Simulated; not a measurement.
# How long does HSE06 take for Ga11O17Cl?

The system is a supercell of composition Ga11O17Cl with a charge of −1 per cell. A run at the HSE06 level (29 atoms, 1×1×1 shifted k mesh) needed 90 s, on 8 threads of an Intel Xeon Platinum 8488C (Sapphire Rapids), building on an earlier run. Every run below took under five minutes.

Cell: 29 atoms, edges of 9.250, 5.877 and 6.416 Å, angles of 103.3°, 103.9° and 90°, 11.34 Å³ per atom. Single points with forces, run with an electronic-structure code. Settings: a 1×1×1 shifted k mesh; spin-polarised; total moment held. Each one ran with 8 threads of an Intel Xeon Platinum 8488C (Sapphire Rapids).
- PBE (plane waves to 550 eV with PAW (an earlier set)): 6.6 s; gap 0.08 eV, largest force 0.023 eV/Å, net moment 1.00 μB
- r²SCAN (plane waves to 500 eV with PAW (an earlier set)): 8.2 s; gap 0.12 eV, largest force 0.329 eV/Å, net moment 1.00 μB
- HSE06 (plane waves to 420 eV with PAW (an earlier set); started from an earlier run; also populations, field gradients and analysis of states): 90 s; gap 0.56 eV, largest force 0.504 eV/Å, net moment 1.00 μB

No ratio to PBE is drawn for r²SCAN or HSE06, since the runs differ in settings. At one k point in this cell, the results of HSE06 may be off.

The HSE06 run was launched with `dft run input.yaml --threads 8 --pin off --max-ram 18841MiB --backend cpu --events-out ev --progress --plain --runs-dir out`.

Times are wall-clock times, each measured once on a host shared with other jobs, which makes it rough. The program was a development build of December 2026, and later builds may differ in speed. With spin, its times can include a search for a lower state. Gaps lie between the cell's highest filled and lowest empty level on the k mesh. The 1×1×1 mesh is coarse, and a denser one would cost more. The results hold for the settings shown, and need not be converged.
